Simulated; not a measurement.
# How long does CCSD(T) take for C5H7ClF2O?

C5H7ClF2O (SMILES CC(Cl)=CCOC(F)F) has 16 atoms, and is taken here as neutral and with spin multiplicity 1. A run at the CCSD(T)/def2-SVP level (165 basis functions) needed 99 s, on 4 threads of an Arm Neoverse V1.

Neighbour distances include: C–Cl 1.76 Å, C–F 1.35 to 1.38 Å, C–O 1.36 to 1.44 Å, C–C 1.35 to 1.50 Å. Single points, computed with an electronic-structure code. Each one ran with 4 threads of an Arm Neoverse V1.
- MP2 (def2-TZVPP, 388 functions; 13 frozen orbitals): 22 s; energy −928.58385 hartree, correlation energy −1.74841 hartree
- CCSD(T) (def2-SVP, 165 functions; 13 frozen orbitals): 99 s; energy −927.59278 hartree, correlation energy −1.47097 hartree

No ratio is drawn from the two times, since the runs differ in settings.

Another geometry was used too. Neighbour distances include: C–Cl 1.74 Å, C–F 1.34 to 1.37 Å, C–O 1.35 to 1.43 Å, C–C 1.33 to 1.50 Å. Single point, computed with an electronic-structure code. Settings: def2-SVP (165 functions); no search from other starts. r²SCAN-D4 took 2.9 s on 4 threads of an Arm Neoverse V1. Result: energy −929.07234 hartree.

The CCSD(T)/def2-SVP run was launched with `dft run input.yaml --threads 4 --pin off --max-ram 7830MiB --events-out events.jsonl --progress --plain --runs-dir runs`.

Times are wall-clock times, each measured once on a shared host, where other jobs can slow it. The times of the program are those of a development build of December 2026. Unless noted, its times include a search for a lower state from other starts. Results belong to these settings; their convergence is not shown here.
